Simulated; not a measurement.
# What HF and r²SCAN cost for C2H5GaO

C2H5GaO has 9 atoms, and is taken here as neutral and with spin multiplicity 1. A run at the r²SCAN-D4/def2-SVP level (99 basis functions) needed 1.7 s, on 2 threads of an Arm Neoverse V2. Every run below took under ten seconds.

Neighbour distances: Ga–O 2.10 Å, Ga–C 2.16 Å, C–O 1.41 to 1.48 Å, C–H 1.09 to 1.10 Å. Single points, run with an electronic-structure code. Hardware for each run: 2 threads of an Arm Neoverse V2.

| Method | Basis | Energy (hartree) | Wall time | Notes |
| --- | --- | --- | --- | --- |
| r²SCAN-D4 | def2-SVP (99 functions) | −2078.78479 | 1.7 s | no search from other starts |
| HF | STO-3G (38 functions) | −2052.35785 | 0.80 s |  |

No cost ratio is given, since the runs differ in settings.

The r²SCAN-D4/def2-SVP run was launched with `dft run input.yaml --threads 2 --pin off --max-ram 4350MiB --events-out events.jsonl --progress --plain --runs-dir runs`.

Times are wall-clock times, each measured once on a host shared with other jobs, which makes it rough. The times of the program are those of a development build of December 2026. Unless noted, its times include a search for a lower state from other starts. The results hold for the settings shown, and need not be converged.
